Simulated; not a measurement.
# The cost of calculations on C2H6FNO2W

C2H6FNO2W has 13 atoms, and is taken here as neutral and with spin multiplicity 1. A run at the CCSD(T)/def2-TZVPP level (326 basis functions) took 27 s, on one NVIDIA H100 GPU and 2 threads of an AMD EPYC 7R13 (Zen 3). Every run below took under a minute.

Neighbour distances include: W–F 1.87 Å, W–O 1.71 Å, W–N 1.92 Å, W–C 2.97 Å. Single points, computed with an electronic-structure code. Settings: core potential. Each one ran with one NVIDIA H100 GPU and 2 threads of an AMD EPYC 7R13 (Zen 3).

| Method | Basis | Energy (hartree) | Correlation energy (hartree) | HOMO–LUMO gap (eV) | Dipole (D) | Wall time | Notes |
| --- | --- | --- | --- | --- | --- | --- | --- |
| LDA | def2-TZVPP (326 functions) | −449.36085 | – | 4.25 | – | 9.0 s |  |
| revPBE-D4 | def2-TZVPP (326 functions) | −452.33401 | – | 4.34 | – | 9.5 s |  |
| B97M-V | def2-TZVPP (326 functions) | −452.24993 | – | 4.87 | – | 9.0 s |  |
| r²SCAN-D4 | def2-TZVPP (326 functions) | −452.19723 | – | 4.69 | 4.88 | 15 s | also forces |
| HSE06-D4 | def2-TZVPP (326 functions) | −451.89428 | – | 5.70 | – | 6.0 s |  |
| PBE0-D4 | def2-TZVPP (326 functions) | −451.91324 | – | 6.49 | – | 4.9 s |  |
| ωB97X-V | def2-TZVPP (326 functions) | −452.16605 | – | 11.02 | – | 14 s |  |
| PBE-QIDH | def2-TZVPP (326 functions) | −451.75734 | – | – | – | 14 s | 6 frozen orbitals |
| MP2 | def2-QZVPP (603 functions) | −451.53057 | −1.96646 | – | – | 11 s | 6 frozen orbitals |
| RPA@PBE | def2-TZVPP (326 functions) | −452.09756 | −2.66486 | – | – | 12 s | 6 frozen orbitals |
| CCSD(T) | def2-TZVPP (326 functions) | −451.39976 | −1.85446 | – | – | 27 s | 6 frozen orbitals |

No ratio to LDA/def2-TZVPP is drawn for the higher levels, because of different settings or a GPU on a shared host.

The CCSD(T)/def2-TZVPP run was launched with `dft run in.yaml --threads 2 --pin off --events-out ev --progress --plain --max-ram 32768MiB --backend cuda --devices 0, --max-vram 18GiB`.

Each time is the wall time of a single run on a host shared with other jobs, which makes it rough. Other jobs may have used the GPU too. The program was a development build of December 2026, and later builds may differ in speed. Unless noted, its times include a search for a lower state from other starts. Results belong to these settings; their convergence is not shown here.
